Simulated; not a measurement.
The cost of calculations on CH6F4Si3

CH6F4Si3 (SMILES F[SiH2][SiH2][SiH2]C(F)(F)F) has 14 atoms, and is taken here as neutral and with spin multiplicity 1. A run at the CCSD(T)/def2-SVP level (154 basis functions) finished in 3.7 min, on 2 threads of an AMD EPYC (Zen 3).

Neighbour distances include: Si–Si 2.34 to 2.35 Å, Si–F 1.63 Å, Si–C 1.94 Å, C–F 1.33 to 1.35 Å. Single points, computed with an electronic-structure code. Hardware for each run: 2 threads of an AMD EPYC (Zen 3).

Method   Basis                       Energy (hartree)  Correlation energy (hartree)  Wall time  Notes
MP2      def2-TZVPP (365 functions)  −1307.71786       −1.51571                      73 s       20 frozen orbitals
CCSD(T)  def2-SVP (154 functions)    −1306.58890       −1.24973                      3.7 min    20 frozen orbitals

No cost ratio is given, since the runs differ in settings.

Another geometry was used too. Neighbour distances include: Si–Si 2.32 to 2.33 Å, Si–F 1.62 Å, Si–C 1.95 Å, C–F 1.34 to 1.36 Å. Single point, computed with an electronic-structure code. Settings: def2-SVP (154 functions); no search from other starts. r²SCAN-D4 took 9.6 s on 2 threads of an AMD EPYC (Zen 3). Result: energy −1308.72920 hartree, HOMO–LUMO gap 6.10 eV.

The CCSD(T)/def2-SVP run was launched with:
    dft run input.yaml --threads 2 --pin off --max-ram 5220MiB --events-out events.jsonl --progress --plain --runs-dir runs

Times are wall-clock times, each measured once on a host shared with other jobs, which makes it rough. The times of the program are those of a development build of December 2026. Unless noted, its times include a search for a lower state from other starts. Results belong to these settings; their convergence is not shown here.
